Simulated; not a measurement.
# The cost of calculations on C4H7BO2

C4H7BO2 (SMILES BC1COC1C=O) has 14 atoms, and is taken here as neutral and with spin multiplicity 1. A run at the CCSD(T)/def2-SVP level (133 basis functions) finished in 44 s, on 2 threads of an Arm Neoverse V2. Every run below took under a minute.

Neighbour distances include: C–O 1.21 to 1.44 Å, C–C 1.51 to 1.56 Å, B–C 1.55 Å, C–H 1.10 to 1.13 Å. Single points, computed with an electronic-structure code. Hardware for each run: 2 threads of an Arm Neoverse V2.
- MP2 (def2-TZVPP, 315 functions; 7 frozen orbitals): 14 s; energy −331.21435 hartree, correlation energy −1.20754 hartree
- CCSD(T) (def2-SVP, 133 functions; 7 frozen orbitals): 44 s; energy −330.68994 hartree, correlation energy −1.06519 hartree

No cost ratio is given, since the runs differ in settings.

Another geometry was used too. Neighbour distances include: C–O 1.20 to 1.43 Å, C–C 1.50 to 1.56 Å, B–C 1.57 Å, C–H 1.09 to 1.11 Å. Single point, run with an electronic-structure code. Settings: def2-SVP (133 functions); no search from other starts. r²SCAN-D4 took 3.3 s on 2 threads of an Arm Neoverse V2. Result: energy −331.40447 hartree, HOMO–LUMO gap 3.34 eV.

The CCSD(T)/def2-SVP run was launched with `dft run input.yaml --threads 2 --pin off --max-ram 5220MiB --events-out events.jsonl --progress --plain --runs-dir runs`.

Times are wall-clock times, each measured once on a host shared with other jobs, which makes it rough. The times of the program are those of a development build of December 2026. Unless noted, its times include a search for a lower state from other starts. Results belong to these settings; their convergence is not shown here.
